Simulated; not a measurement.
# How long does r²SCAN take for Cd2S?

The system is a crystal of composition Cd2S. A run at the r²SCAN level (6 atoms, 8×8×4 k mesh) finished in 29 s, on 1 thread of an Intel Xeon 6975P-C (Granite Rapids).

Cell: 6 atoms, space group P-4m2, edges of 4.104, 4.104 and 9.125 Å, angles of 90°, 25.61 Å³ per atom. Single points with forces and stress, run with an electronic-structure code. Settings: an 8×8×4 k mesh; no spin polarisation. Hardware for each run: 1 thread of an Intel Xeon 6975P-C (Granite Rapids).

| Method | Basis | Gap (eV) | Pressure (GPa) | Largest force (eV/Å) | Wall time | Notes |
| --- | --- | --- | --- | --- | --- | --- |
| PBE | PAW, 420 eV | none | 0.0 | 0.006 | 1.7 min | also bands on a path, DOS, Bader charges, populations and fields on a grid |
| r²SCAN | PAW, 500 eV | none | −1.5 | 0.102 | 29 s |  |

No cost ratio is given, since the runs differ in settings.

The r²SCAN run was launched with `dft run input.yaml --threads 1 --pin off --max-ram 2560MiB --backend cpu --events-out ev --progress --plain --runs-dir out`.

Each time is the wall time of a single run on a shared host, where other jobs can slow it. The times of the program are those of a development build of December 2026. The results hold for the settings shown, and need not be converged.
